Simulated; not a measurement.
# The cost of calculations on GeSi4H14O

GeSi4H14O has 20 atoms, and is taken here as neutral and with spin multiplicity 1. A run at the CCSD(T)/def2-TZVPP level (443 basis functions) needed 19 s, on one NVIDIA H100 GPU and 4 threads of an AMD EPYC 7R13 (Zen 3). Every run below took under a minute.

Neighbour distances include: Ge–O 2.03 Å, Si–Si 2.34 Å, Si–O 1.69 Å, Ge–H 1.54 to 1.87 Å. The geometry comes from a search for a transition state. Single points, computed with an electronic-structure code.

| Method | Basis | Energy (hartree) | Correlation energy (hartree) | HOMO–LUMO gap (eV) | Wall time | Hardware | Notes |
| --- | --- | --- | --- | --- | --- | --- | --- |
| LDA | def2-TZVPP (443 functions) | −3310.17385 | – | – | 2.8 s | 1 × NVIDIA H100 + 4 threads, AMD EPYC 7R13 (Zen 3) |  |
| PBE-D4 | def2-TZVPP (443 functions) | −3317.62751 | – | – | 2.7 s | 1 × NVIDIA H100 + 4 threads, AMD EPYC 7R13 (Zen 3) |  |
| B97M-V | def2-TZVPP (443 functions) | −3317.93086 | – | – | 4.6 s | 1 × NVIDIA H100 + 4 threads, AMD EPYC 7R13 (Zen 3) |  |
| r²SCAN-D4 | def2-TZVPP (443 functions) | −3318.47747 | – | – | 3.3 s | 1 × NVIDIA H100 + 4 threads, AMD EPYC 7R13 (Zen 3) |  |
| HF | STO-3G (73 functions) | −3276.06940 | – | – | 0.45 s | 4 threads, AMD EPYC 7R13 (Zen 3) |  |
| B3LYP-D4 | def2-TZVPP (443 functions) | −3318.80554 | – | – | 2.8 s | 1 × NVIDIA H100 + 4 threads, AMD EPYC 7R13 (Zen 3) |  |
| PBE0-D4 | def2-TZVPP (443 functions) | −3317.80278 | – | 6.40 | 2.9 s | 1 × NVIDIA H100 + 4 threads, AMD EPYC 7R13 (Zen 3) |  |
| ωB97M-V | def2-TZVPP (443 functions) | −3318.35128 | – | – | 3.1 s | 1 × NVIDIA H100 + 4 threads, AMD EPYC 7R13 (Zen 3) |  |
| PBE-QIDH | def2-TZVPP (443 functions) | −3317.10470 | – | – | 3.0 s | 1 × NVIDIA H100 + 4 threads, AMD EPYC 7R13 (Zen 3) | 30 frozen orbitals |
| MP2 | def2-QZVPP (846 functions) | −3315.56412 | −1.37694 | – | 4.9 s | 1 × NVIDIA H100 + 4 threads, AMD EPYC 7R13 (Zen 3) | 30 frozen orbitals |
| RPA@PBE | def2-TZVPP (443 functions) | −3315.89290 | −1.91059 | – | 3.5 s | 1 × NVIDIA H100 + 4 threads, AMD EPYC 7R13 (Zen 3) | 30 frozen orbitals |
| CCSD(T) | def2-TZVPP (443 functions) | −3315.30166 | −1.19649 | – | 19 s | 1 × NVIDIA H100 + 4 threads, AMD EPYC 7R13 (Zen 3) | 30 frozen orbitals |

No ratio to PBE-D4/def2-TZVPP is drawn for the higher levels, because of different settings or a GPU on a shared host.

The CCSD(T)/def2-TZVPP run was launched with `dft run in.yaml --threads 4 --pin off --events-out ev --progress --plain --max-ram 41984MiB --backend cuda --devices 0, --max-vram 37GiB`.

Each time is the wall time of a single run on a shared host, where other jobs can slow it. Other jobs may have used the GPU too. The program was a development build of December 2026, and later builds may differ in speed. Unless noted, its times include a search for a lower state from other starts. Results belong to these settings; their convergence is not shown here.
